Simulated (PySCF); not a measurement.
# C6H8OS: results and run times by method

C6H8OS (SMILES O=C1C=CCC(S)C1) has 16 atoms, and is taken here as neutral and with spin multiplicity 1. An NMR calculation at the B3LYP/pcSseg-1 level (183 basis functions) finished in 23 s in PySCF, on 1 thread of an Arm Neoverse V2. Every run below took under a minute.

Neighbour distances include: C–S 1.83 Å, C–O 1.21 Å, C–C 1.33 to 1.52 Å, S–H 1.33 Å. NMR calculations, computed with PySCF 2.14.0 (with in-house routines). Settings: pcSseg-1 (183 functions); density fitting. Each one ran with 1 thread of an Arm Neoverse V2.
- KT3 (continuum solvent, methanol): 19 s; mean C shielding 83.5 ppm, mean H shielding 28.05 ppm, HOMO–LUMO gap 3.25 eV
- B3LYP (continuum solvent, acetonitrile): 23 s; mean C shielding 72.6 ppm, mean H shielding 28.09 ppm, HOMO–LUMO gap 4.96 eV

No ratio is drawn from the two times, since the runs differ in settings.

Each time is the wall time of a single run on a host shared with other jobs, which makes it rough. The results hold for the settings shown, and need not be converged.
